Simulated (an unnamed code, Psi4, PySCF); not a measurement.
# Timings for CH2FP: PBE, CCSD(T) and more

CH2FP (SMILES FC=P) has 5 atoms, and is taken here as neutral and with spin multiplicity 1.

Neighbour distances: C–P 1.67 Å, C–F 1.34 Å, P–H 1.40 Å, C–H 1.08 Å. Single points, computed with the unnamed code. Settings: STO-3G (21 functions). Hardware for each run: 1 thread of an Arm Neoverse V1.

| Method | Energy (hartree) | Correlation energy (hartree) | Wall time | Notes |
| --- | --- | --- | --- | --- |
| BLYP | −474.57608 | – | 1.2 s |  |
| PBE | −474.34791 | – | 1.1 s |  |
| r²SCAN | −474.60153 | – | 2.6 s |  |
| HF | −473.44613 | – | 0.12 s |  |
| B3LYP | −474.65480 | – | 1.2 s |  |
| HSE06 | −474.40266 | – | 1.4 s |  |
| PBE0 | −474.41462 | – | 1.1 s |  |
| B2PLYP | −474.33401 | – | 1.6 s | 7 frozen orbitals |
| MP2 | −473.57823 | −0.13210 | 0.14 s | 7 frozen orbitals |
| RPA@PBE | −473.67944 | −0.25606 | 1.7 s | 7 frozen orbitals |
| CCSD(T) | −473.61413 | −0.16801 | 0.20 s | 7 frozen orbitals |
| CCSDT | −473.61460 | −0.16848 | 0.42 s | 7 frozen orbitals |
| CCSDT(Q) | −473.61529 | −0.16916 | 0.48 s | 7 frozen orbitals |
| CCSDTQ | −473.61535 | −0.16922 | 9.6 s | 7 frozen orbitals |
| full CI | −473.61536 | – | 22 s | 7 frozen orbitals |

On like hardware and at like settings, B2PLYP took about 1.4 times as long as PBE, RPA@PBE about 1.5 times and full CI about 19 times. No ratio to PBE is drawn for some of the others, because of different settings or a very short run. CCSDTQ lies 1.22 millihartree below CCSD(T).

The geometry is the same as above. Single points, computed with PySCF 2.14.0.

| Method | Basis | Energy (hartree) | Correlation energy (hartree) | HOMO–LUMO gap (eV) | Dipole (D) | Hardware | Notes |
| --- | --- | --- | --- | --- | --- | --- | --- |
| BP86 | cc-pVDZ (56 functions) | −480.49196 | – | 3.92 | 1.64 | 1 thread, Arm Neoverse V1 |  |
| mPW1K | LANL08 (60 functions) | −145.58645 | – | 7.37 | 2.07 | 1 thread, Arm Neoverse V1 | core potential |
| CISD | 6-31G* (50 functions) | −479.50606 | −0.37956 | – | – | 1 thread, Arm Neoverse V1 | 7 frozen orbitals |
| G₀W₀@r2SCAN | 6-31G* (50 functions) | – | – | 10.50 | – | 1 thread, Intel Xeon at 2.5 GHz (Skylake/Cascade Lake) |  |

No ratio to BP86/cc-pVDZ is drawn for mPW1K/LANL08, CISD/6-31G* or G₀W₀@r2SCAN/6-31G*, since the runs differ in hardware or settings. The GW gap is that between quasiparticle levels.

The geometry is the same as above. Single points, computed with Psi4 1.11.

| Method | Basis | Energy (hartree) | Correlation energy (hartree) | HOMO–LUMO gap (eV) | Dipole (D) | Hardware | Notes |
| --- | --- | --- | --- | --- | --- | --- | --- |
| SVWN5 | cc-pVDZ (56 functions) | −478.19620 | – | 3.90 | 1.58 | 1 thread, Intel Xeon Platinum 8488C (Sapphire Rapids) | also forces |
| M11-L | aug-cc-pVDZ (91 functions) | −480.38904 | – | 4.02 | 1.54 | 1 thread, Intel Xeon 6975P-C (Granite Rapids) | also forces |
| HF | aug-cc-pVDZ (91 functions) | −479.17172 | – | 10.82 | 1.88 | 1 thread, Intel Xeon 6975P-C (Granite Rapids) | also forces |
| B3LYP | 6-31G* (50 functions) | −480.44240 | – | 5.47 | 1.75 | 1 thread, Intel Xeon 6975P-C (Granite Rapids) |  |
| MP2 | 6-311+G** (86 functions) | −480.68122 | −0.63219 | – | – | 1 thread, Intel Xeon 6975P-C (Granite Rapids) | no frozen orbitals; sfX2C; Cholesky decomposition |
| CCSD(T) | aug-cc-pVDZ (91 functions) | −479.68400 | −0.51228 | – | – | 1 thread, Intel Xeon 6975P-C (Granite Rapids) | 7 frozen orbitals |

No ratio to SVWN5/cc-pVDZ is drawn for the higher levels, since the runs differ in hardware and settings.

The CCSD(T)/aug-cc-pVDZ run was launched with `python calc.py`.

Each time is the wall time of a single run on a shared host, where other jobs can slow it. The unnamed code was a development build of December 2026, and later builds may differ in speed. Unless noted, its times include a search for a lower state from other starts. Results belong to these settings; their convergence is not shown here.
